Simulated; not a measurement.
# IrO2 at 2 levels of theory: results, times and hardware

The system is a crystal of composition IrO2. A run at the r²SCAN level (12 atoms, 4×4×4 k mesh) took 3.4 min, on 2 threads of an Arm Neoverse V2. Every run below took under ten minutes.

Starting cell: 12 atoms, space group Ima2, edges of 7.496 Å, angles of 90.9°, 104.6° and 137.2°, 22.00 Å³ per atom. Relaxation of cell and atoms, run with an electronic-structure code. Settings: plane waves to 420 eV with PAW; a 4×4×4 k mesh; no spin polarisation. LDA took 9.5 min on 2 threads of an Arm Neoverse V1. Result: relaxed volume 14.21 Å³/atom, no gap.

Another cell: 12 atoms, space group Ima2, edges of 7.521 Å, angles of 90.7°, 104.7° and 137.2°, 22.20 Å³ per atom. Single point with forces, stress and populations, computed with an electronic-structure code. Settings: plane waves to 500 eV with PAW; a 4×4×4 k mesh; spin-polarised. r²SCAN took 3.4 min on 2 threads of an Arm Neoverse V2. Result: no gap, pressure 40.3 GPa, largest force 4.622 eV/Å.

The forces show that the atoms are well away from equilibrium.

The r²SCAN run was launched with `dft run input.yaml --threads 2 --pin off --max-ram 5120MiB --backend cpu --events-out ev --progress --plain --runs-dir out`.

Times are wall-clock times, each measured once on a shared host, where other jobs can slow it. The times of the program are those of a development build of December 2026. Some runs may not have reached the lowest state. The results hold for the settings shown, and need not be converged.
